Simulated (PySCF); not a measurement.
# The cost of calculations on C7H5FO2

C7H5FO2 (SMILES O=C(F)c1ccc(O)cc1) has 15 atoms, and is taken here as neutral and with spin multiplicity 1. An NMR calculation at the PBE0/pcSseg-2 level (430 basis functions) needed 3.5 min in PySCF, on 2 threads of an Intel Xeon at 2.5 GHz. Every run below took under five minutes.

Neighbour distances include: C–F 1.35 Å, C–O 1.19 to 1.35 Å, C–C 1.38 to 1.46 Å, O–H 0.96 Å. NMR calculations, run with PySCF 2.14.0 (with in-house routines). Settings: pcSseg-2 (430 functions); density fitting. Each run used 2 threads of an Intel Xeon at 2.5 GHz.

| Method | Mean C shielding (ppm) | Mean H shielding (ppm) | HOMO–LUMO gap (eV) | Wall time | Notes |
| --- | --- | --- | --- | --- | --- |
| KT3 | 51.1 | 24.76 | 3.86 | 3.8 min |  |
| B97-2 | 44.7 | 24.55 | 5.39 | 2.9 min |  |
| PBE0 | 42.6 | 24.37 | 5.67 | 3.5 min | also field gradients and fields on a grid |
| ωB97X-D | 41.1 | 24.47 | 9.09 | 4.4 min |  |

At the same numerical settings on the same kind of machine, ωB97X-D took about 1.2 times as long as KT3. No ratio to KT3 is drawn for PBE0, since the runs differ in settings.

Times are wall-clock times, each measured once on a shared host, where other jobs can slow it. Results belong to these settings; their convergence is not shown here.
